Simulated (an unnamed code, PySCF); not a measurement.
# C2H7OSi: results and run times by method

C2H7OSi (SMILES [CH2]O[SiH2]C) has 11 atoms, and is taken here as neutral and with spin multiplicity 2.

Neighbour distances include: Si–O 1.63 Å, Si–C 1.89 Å, C–O 1.33 Å, Si–H 1.47 Å. Single points, computed with the unnamed code. Settings: unrestricted. Each run used 2 threads of an Arm Neoverse V1.

| Method | Basis | Energy (hartree) | Wall time | Notes |
| --- | --- | --- | --- | --- |
| r²SCAN-D4 | def2-SVP (95 functions) | −444.78544 | 2.6 s | no search from other starts |
| HF | STO-3G (31 functions) | −438.30658 | 0.14 s |  |

No ratio is drawn from the two times, since the runs differ in settings.

Another geometry was used too. Neighbour distances include: Si–O 1.64 Å, Si–C 1.90 Å, C–O 1.50 Å, Si–H 1.51 Å. Single point, run with PySCF 2.14.0 (with in-house routines). Settings: ma-def2-TZVP (188 functions); unrestricted; density fitting; M06-2X. Result: energy −445.06141 hartree, dipole 1.13 D.

The r²SCAN-D4/def2-SVP run was launched with `dft run input.yaml --threads 2 --pin off --max-ram 4350MiB --events-out events.jsonl --progress --plain --runs-dir runs`.

Times are wall-clock times, each measured once on a shared host, where other jobs can slow it. The times of the unnamed code are those of a development build of December 2026. Unless noted, its times include a search for a lower state from other starts. The results hold for the settings shown, and need not be converged.
